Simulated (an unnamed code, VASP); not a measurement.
# Timings for BaPtO3: PBE, r²SCAN and more

The system is a crystal of composition BaPtO3.

Cell: 5 atoms, space group Pm-3m, edges of 4.138 Å, angles of 90°, 14.17 Å³ per atom. Single points, computed with VASP 6.6.1. Settings: plane waves to 600 eV with PAW (Ba_sv, O, Pt).
- LDA+U (6×6×6 mesh; U = 6 eV on Pt; spin-polarised; symmetry off; also populations): 29 min with 1 MPI rank on an AMD EPYC (Zen 5); no gap, pressure −15.7 GPa, net moment 0.81 μB
- PBE (5×5×5 mesh; no spin polarisation; also fields on a grid): 27 s with 1 MPI rank on an AMD EPYC 7R13 (Zen 3); no gap, pressure −0.1 GPa

No cost ratio is given, since the runs differ in hardware and settings. A busy host probably lengthened the run of PBE.

Another cell: 5 atoms, space group Pm-3m, edges of 3.780 Å, angles of 90°, 10.80 Å³ per atom. Single point with forces, stress and bands on a path, computed with the unnamed code. Settings: plane waves to 500 eV with PAW; a 10×10×10 k mesh; no spin polarisation; r²SCAN on 2 threads of an AMD EPYC (Zen 3). Result: no gap, pressure 61.0 GPa.

The r²SCAN run was launched with `dft run input.yaml --threads 2 --pin off --max-ram 5120MiB --backend cpu --events-out ev --progress --plain --runs-dir out`.

Times are wall-clock times, each measured once on a host shared with other jobs, which makes it rough. The unnamed code was a development build of December 2026. The results hold for the settings shown, and need not be converged.
